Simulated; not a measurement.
# How long does B3LYP take for K4Na4?

K4Na4 has 8 atoms, and is taken here with a charge of −1 and with spin multiplicity 2. A run at the B3LYP/def2-TZVPD level (284 basis functions) finished in 2.7 min, on 4 threads of an Arm Neoverse N1, building on an earlier run. Every run below took under five minutes.

Neighbour distances: K–K 4.51 to 4.56 Å, K–Na 3.79 to 4.31 Å, Na–Na 3.56 to 3.75 Å. Single points, computed with an electronic-structure code. Settings: def2-TZVPD (284 functions); unrestricted; no search from other starts. Each run used 4 threads of an Arm Neoverse N1.
- PBE (started from an earlier run): 1.8 min; energy −3047.61615 hartree
- B3LYP (started from an earlier run): 2.7 min; energy −3049.03412 hartree
- PBE0: 3.4 min; energy −3047.85403 hartree

No ratio to PBE is drawn for B3LYP or PBE0, because of different settings or a start from an earlier run. The highest filled level lies above zero in at least one run, where the extra charge is then held only by the finite basis.

The B3LYP run was launched with `dft run in.yaml --threads 4 --pin off --events-out ev --progress --plain --max-ram 4787MiB`.

Times are wall-clock times, each measured once on a host shared with other jobs, which makes it rough. The program was a development build of December 2026, and later builds may differ in speed. The results hold for the settings shown, and need not be converged.
